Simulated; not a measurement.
Timings for Be3SeS2: PBE, HSE06 and more

The system is a crystal of composition Be3SeS2. A run at the HSE06 level (6 atoms, 6×6×2 k mesh) needed 41 s, on 4 threads of an AMD EPYC 7B13 (Zen 3).

Cell: 6 atoms, space group P3m1, edges of 3.513, 3.513 and 8.603 Å, angles of 90°, 90° and 120°, 15.33 Å³ per atom. Single points with forces, stress and bands on a path, run with an electronic-structure code. Settings: no spin polarisation. Each run used 4 threads of an AMD EPYC 7B13 (Zen 3).

Method  Basis        k mesh   Gap (eV)  Pressure (GPa)  Largest force (eV/Å)  Wall time  Notes
PBE     PAW, 420 eV  12×12×4  2.57      0.5             0.039                 4.2 s
r²SCAN  PAW, 500 eV  12×12×4  3.01      0.0             0.000                 6.9 s
HSE06   PAW, 420 eV  6×6×2    3.43      −0.8            0.010                 41 s
PBE0    PAW, 420 eV  6×6×2    4.13      −0.9            0.011                 43 s       also fields on a grid

No ratio to PBE is drawn for r²SCAN, HSE06 or PBE0, since the runs differ in settings.

Starting cell: 6 atoms, space group P3m1, edges of 3.520, 3.520 and 8.621 Å, angles of 90°, 90° and 120°, 15.42 Å³ per atom. Relaxation of cell and atoms, computed with an electronic-structure code. Settings: plane waves to 500 eV with PAW; a 12×12×4 k mesh; no spin polarisation. r²SCAN took 20 s on 4 threads of an AMD EPYC 7B13 (Zen 3). Result: relaxed volume 15.33 Å³/atom, gap 3.01 eV.

The HSE06 run was launched with:
    dft run input.yaml --threads 4 --pin off --max-ram 5529MiB --backend cpu --events-out ev --progress --plain --runs-dir out

Times are wall-clock times, each measured once on a shared host, where other jobs can slow it. The times of the program are those of a development build of December 2026. Gaps are read on the k mesh, which can miss the band edges. The results hold for the settings shown, and need not be converged.
